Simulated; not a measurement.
# LiHf7O16: results and run times by method

The system is a supercell of composition LiHf7O16 with a charge of −2 per cell. A run at the HSE06 level (24 atoms, 1×1×1 shifted k mesh) finished in 47 s, on one NVIDIA H100 GPU and 2 threads of an AMD EPYC 7R13 (Zen 3), building on an earlier run. Every run below took under a minute.

Cell: 24 atoms, edges of 7.192, 7.352 and 7.330 Å, angles of 58.7°, 60.8° and 60.5°, 11.41 Å³ per atom. Single points with forces, run with an electronic-structure code. Settings: a 1×1×1 shifted k mesh; spin-polarised; total moment held. Each one ran with one NVIDIA H100 GPU and 2 threads of an AMD EPYC 7R13 (Zen 3).

| Method | Basis | Gap (eV) | Largest force (eV/Å) | Net moment (μB) | Wall time | Notes |
| --- | --- | --- | --- | --- | --- | --- |
| PBE | PAW (an earlier set), 550 eV | 0.21 | 0.007 | 1.00 | 2.3 s |  |
| r²SCAN | PAW (an earlier set), 500 eV | 0.38 | 0.644 | 1.00 | 4.2 s |  |
| HSE06 | PAW (an earlier set), 420 eV | 1.32 | 1.674 | 1.00 | 47 s | started from an earlier run; also populations, field gradients and analysis of states |

No ratio to PBE is drawn for r²SCAN or HSE06, since the runs differ in settings. At one k point in this cell, the results of HSE06 may be off.

Times are wall-clock times, each measured once on a shared host, where other jobs can slow it. Other jobs may have used the GPU too. The program was a development build of December 2026, and later builds may differ in speed. With spin, its times can include a search for a lower state. Gaps lie between the cell's highest filled and lowest empty level on the k mesh. The 1×1×1 mesh is coarse, and a denser one would cost more. Results belong to these settings; their convergence is not shown here.
